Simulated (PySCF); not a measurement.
# What PBE0 and B3LYP cost for C4H3O5S

C4H3O5S (SMILES O=S(=O)(O)c1ccc([O-])o1) has 13 atoms, and is taken here with a charge of −1 and with spin multiplicity 1. An NMR calculation at the B3LYP/IGLO-II level (251 basis functions) finished in 45 s in PySCF, on 1 thread of an Arm Neoverse V2. Every run below took under five minutes.

Neighbour distances include: S–O 1.44 to 1.62 Å, C–S 1.74 Å, C–O 1.23 to 1.42 Å, C–C 1.36 to 1.40 Å. NMR calculations, run with PySCF 2.14.0 (with in-house routines). Settings: density fitting.

| Method | Basis | Mean C shielding (ppm) | Mean H shielding (ppm) | HOMO–LUMO gap (eV) | Wall time | Hardware |
| --- | --- | --- | --- | --- | --- | --- |
| B3LYP | IGLO-II (251 functions) | 60.4 | 26.34 | 4.78 | 45 s | 1 thread, Arm Neoverse V2 |
| PBE0 | pcSseg-1 (192 functions) | 63.4 | 25.70 | 5.21 | 77 s | 1 thread, Intel Xeon at 2.5 GHz |

No ratio is drawn from the two times, since the runs differ in hardware and settings.

Times are wall-clock times, each measured once on a shared host, where other jobs can slow it. The results hold for the settings shown, and need not be converged.
